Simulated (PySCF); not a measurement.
# The cost of calculations on C4H14AlNO

C4H14AlNO (SMILES C[O][AlH2-][N+](C)(C)C) has 21 atoms, and is taken here as neutral and with spin multiplicity 1. An NMR calculation at the PBE0/pcSseg-1 level (196 basis functions) finished in 60 s in PySCF, on 1 thread of an Arm Neoverse N1. Every run below took under five minutes.

Neighbour distances include: Al–O 1.74 Å, Al–N 2.05 Å, C–O 1.38 Å, C–N 1.46 to 1.47 Å. NMR calculations, run with PySCF 2.14.0 (with in-house routines). Settings: pcSseg-1 (196 functions); density fitting. Each one ran with 1 thread of an Arm Neoverse N1.

| Method | Mean C shielding (ppm) | Mean H shielding (ppm) | HOMO–LUMO gap (eV) | Wall time | Notes |
| --- | --- | --- | --- | --- | --- |
| KT2 | 134.5 | 28.19 | 5.19 | 79 s |  |
| PBE0 | 136.8 | 28.38 | 7.50 | 60 s | also field gradients |

No cost ratio is given, since the runs differ in settings.

Times are wall-clock times, each measured once on a shared host, where other jobs can slow it. Results belong to these settings; their convergence is not shown here.
